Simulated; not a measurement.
# What PBE and CCSD(T) cost for CH3NaSSi

CH3NaSSi has 7 atoms, and is taken here as neutral and with spin multiplicity 1. A run at the CCSD(T)/def2-TZVPP level (189 basis functions) finished in 19 s, on 2 threads of an AMD EPYC 9R45 (Zen 5).

Neighbour distances include: Na–Si 2.73 Å, C–S 1.67 Å, Si–C 1.77 Å, Na–C 2.28 Å. Single points, run with an electronic-structure code. Settings: def2-TZVPP (189 functions). Hardware for each run: 2 threads of an AMD EPYC 9R45 (Zen 5).
- PBE-D4: 1.1 s; energy −889.32001 hartree
- r²SCAN-D4: 1.9 s; energy −889.69128 hartree
- B3LYP-D4: 1.4 s; energy −889.85886 hartree
- PBE0-D4: 1.2 s; energy −889.38901 hartree, HOMO–LUMO gap 3.78 eV
- ωB97M-V: 4.4 s; energy −889.71317 hartree
- CCSD(T) (12 frozen orbitals): 19 s; energy −888.53236 hartree, correlation energy −0.71943 hartree

On like hardware and at like settings, r²SCAN-D4 took about 1.8 times as long as PBE-D4, ωB97M-V about 4.2 times and CCSD(T) about 18 times.

The CCSD(T) run was launched with `dft run in.yaml --threads 2 --pin off --events-out ev --progress --plain --max-ram 4352MiB`.

Each time is the wall time of a single run on a shared host, where other jobs can slow it. The program was a development build of December 2026, and later builds may differ in speed. Unless noted, its times include a search for a lower state from other starts. Results belong to these settings; their convergence is not shown here.
